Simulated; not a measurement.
# Timings for Pb2O4: PBE, RPA@PBE and more

Pb2O4 has 6 atoms, and is taken here with a charge of −1 and with spin multiplicity 2. A run at the RPA@PBE/def2-TZVPD level (272 basis functions) finished in 26 s, on 4 threads of an Arm Neoverse V1, building on an earlier run. Every run below took under five minutes.

Neighbour distances: Pb–Pb 3.57 Å, Pb–O 2.06 to 2.24 Å, O–O 1.40 Å. Single points, run with an electronic-structure code. Settings: def2-TZVPD (272 functions); unrestricted; no search from other starts; core potential; started from an earlier run. Hardware for each run: 4 threads of an Arm Neoverse V1.

| Method | Energy (hartree) | Correlation energy (hartree) | Wall time | Notes |
| --- | --- | --- | --- | --- |
| PBE-D4 | −686.56630 | – | 19 s | also forces |
| revPBE-D4 | −686.87622 | – | 19 s |  |
| B97M-V | −686.68210 | – | 79 s |  |
| r²SCAN-D4 | −686.82222 | – | 45 s |  |
| HF | −683.18557 | – | 30 s |  |
| PBE0-D4 | −686.44991 | – | 37 s |  |
| MP2 | −684.93984 | −1.75425 | 26 s | 12 frozen orbitals |
| RPA@PBE | −685.50603 | −2.49370 | 26 s | 12 frozen orbitals |

No ratio to PBE-D4 is drawn for the higher levels, since the runs differ in settings.

The RPA@PBE run was launched with `dft run in.yaml --threads 4 --pin off --events-out ev --progress --plain --max-ram 4787MiB`.

Each time is the wall time of a single run on a host shared with other jobs, which makes it rough. The times of the program are those of a development build of December 2026. The results hold for the settings shown, and need not be converged.
